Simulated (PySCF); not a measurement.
Timings for C5H8ClN: ωB97X and PBE0

C5H8ClN (SMILES CC(Cl)C(C)C#N) has 15 atoms, and is taken here as neutral and with spin multiplicity 1. An NMR calculation at the PBE0/pcSseg-1 level (166 basis functions) took 20 s in PySCF, on 1 thread of an Arm Neoverse V1. Every run below took under a minute.

Neighbour distances: C–Cl 1.80 Å, C–N 1.14 Å, C–C 1.45 to 1.54 Å, C–H 1.09 to 1.10 Å. NMR calculations, computed with PySCF 2.14.0 (with in-house routines). Settings: pcSseg-1 (166 functions); density fitting. Hardware for each run: 1 thread of an Arm Neoverse V1.

Method  Mean C shielding (ppm)  Mean H shielding (ppm)  HOMO–LUMO gap (eV)  Wall time  Notes
PBE0    135.6                   29.69                   8.86                20 s       also field gradients
ωB97X   138.6                   29.83                   13.59               25 s

No cost ratio is given, since the runs differ in settings.

Times are wall-clock times, each measured once on a shared host, where other jobs can slow it. Results belong to these settings; their convergence is not shown here.
